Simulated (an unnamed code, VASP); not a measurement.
Timings for Al4Sb3N: PBE, HSE06 and more

The system is a crystal of composition Al4Sb3N. A run at the HSE06 level (8 atoms, 2×4×2 k mesh) took 94 s in the unnamed code, on 4 threads of an Arm Neoverse V1.

Cell: 8 atoms, space group Pm, edges of 6.600, 3.977 and 7.118 Å, angles of 90°, 90.6° and 90°, 23.35 Å³ per atom. Single points with forces, stress and bands on a path, run with the unnamed code. Settings: no spin polarisation. Each one ran with 4 threads of an Arm Neoverse V1.

Method  Basis        k mesh  Gap (eV)  Pressure (GPa)  Largest force (eV/Å)  Wall time  Notes
PBE     PAW, 420 eV  4×6×4   none      1.4             0.189                 19 s       also fields on a grid
r²SCAN  PAW, 500 eV  4×6×4   none      0.0             0.002                 19 s
HSE06   PAW, 420 eV  2×4×2   none      −0.5            0.154                 94 s       also fields on a grid

No ratio to PBE is drawn for r²SCAN or HSE06, since the runs differ in settings.

Starting cell: 8 atoms, space group Pm, edges of 6.630, 3.995 and 7.187 Å, angles of 90°, 90.7° and 90°, 23.80 Å³ per atom. Relaxation of cell and atoms, computed with VASP 6.6.1. Settings: plane waves to 660 eV with PAW (Al, N, Sb); a 4×6×4 k mesh; no spin polarisation; r²SCAN. Result: relaxed volume 23.39 Å³/atom, no gap.

The HSE06 run was launched with:
    dft run input.yaml --threads 4 --pin off --max-ram 6451MiB --backend cpu --events-out ev --progress --plain --runs-dir out

Times are wall-clock times, each measured once on a host shared with other jobs, which makes it rough. The times of the unnamed code are those of a development build of December 2026. The 2×4×2 mesh is coarse, and a denser one would cost more. The results hold for the settings shown, and need not be converged.
